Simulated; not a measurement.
# C2F4O: results and run times by method

C2F4O (SMILES O=C(F)C(F)(F)F) has 7 atoms, and is taken here as neutral and with spin multiplicity 3, which need not be its ground state. A run at the PBE0/def2-SVPD level (155 basis functions) needed 5.7 s, on 2 threads of an Arm Neoverse V2. Every run below took under ten seconds.

Neighbour distances: C–F 1.32 to 1.33 Å, C–O 1.18 Å, C–C 1.54 Å. Single point, run with an electronic-structure code. Settings: def2-SVPD (155 functions); unrestricted. PBE0 took 5.7 s on 2 threads of an Arm Neoverse V2. Result: energy −549.70015 hartree.

Another geometry was used too. Neighbour distances: C–F 1.33 to 1.34 Å, C–O 1.17 Å, C–C 1.56 Å. Single point, run with an electronic-structure code. Settings: def2-SVP (98 functions); unrestricted; no search from other starts. r²SCAN-D4 took 2.9 s on 2 threads of an Arm Neoverse V2. Result: energy −549.95987 hartree.

The PBE0/def2-SVPD run was launched with `dft run input.yaml --threads 2 --pin off --max-ram 5220MiB --events-out events.jsonl --progress --plain --runs-dir runs`.

Each time is the wall time of a single run on a shared host, where other jobs can slow it. The program was a development build of December 2026, and later builds may differ in speed. Unless noted, its times include a search for a lower state from other starts. Results belong to these settings; their convergence is not shown here.
